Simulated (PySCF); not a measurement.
# What revPBE and CAM-B3LYP cost for CeH6O

CeH6O has 8 atoms, and is taken here as neutral and with spin multiplicity 1. A run at the CAM-B3LYP level (74 basis functions) needed 4.1 s in PySCF, on 2 threads of an Arm Neoverse V1, building on an earlier run.

Neighbour distances: Ce–O 2.47 Å, Ce–H 2.01 Å, O–H 0.97 Å. Single points with forces, computed with PySCF 2.14.0. Settings: Ce lcecp-2-SVP with ECP46, H def2-SVP, O def2-SVP (74 functions); density fitting; started from an earlier run. Each one ran with 2 threads of an Arm Neoverse V1.

| Method | Energy (hartree) | HOMO–LUMO gap (eV) | Dipole (D) | Wall time |
| --- | --- | --- | --- | --- |
| revPBE | −117.26442 | 3.27 | 4.37 | 3.5 s |
| HF | −116.25715 | 11.54 | 4.49 | 1.3 s |
| CAM-B3LYP | −117.16340 | 7.72 | 4.47 | 4.1 s |
| TPSSh | −117.24816 | 4.36 | 4.40 | 4.9 s |

No ratio to revPBE is drawn for CAM-B3LYP or TPSSh, because of a start from an earlier run.

The CAM-B3LYP run was launched with `OMP_NUM_THREADS=2 python run.py`.

Times are wall-clock times, each measured once on a shared host, where other jobs can slow it. Results belong to these settings; their convergence is not shown here.
